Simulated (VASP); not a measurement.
Si16H4Cl4 at 2 levels of theory: results, times and hardware

The system is a slab of composition Si16H4Cl4. A run at the r²SCAN level (24 atoms, 2×2×1 k mesh) finished in 20 min in VASP, with 1 MPI rank on an Intel Xeon (Emerald Rapids).

Cell: 24 atoms, edges of 7.679, 7.679 and 20.579 Å, angles of 90°, 90° and 60°. Single point with forces and stress, run with VASP 6.6.1. Settings: plane waves to 400 eV with PAW (Cl, H, Si); a 2×2×1 k mesh; no spin polarisation. PBE took 9.8 min with 1 MPI rank on an Intel Xeon. Result: gap 1.25 eV, largest force 0.050 eV/Å.

Another structure of this composition: 24 atoms, edges of 7.679, 7.679 and 19.579 Å, angles of 90°, 90° and 60°. Single point with forces, stress and fields on a grid, run with VASP 6.6.1. Settings: plane waves to 440 eV with PAW (Cl, H, Si); a 2×2×1 k mesh; no spin polarisation. r²SCAN took 20 min with 1 MPI rank on an Intel Xeon (Emerald Rapids). Result: gap 1.47 eV, largest force 0.126 eV/Å.

The time of r²SCAN includes a first step with PBE, which took 6.9 min.

Each step of the r²SCAN run was launched with:
    mpirun -np 1 vasp_std > vasp.out

Times are wall-clock times, each measured once on a host shared with other jobs, which makes it rough. Gaps lie between the cell's highest filled and lowest empty level on the k mesh. Results belong to these settings; their convergence is not shown here.
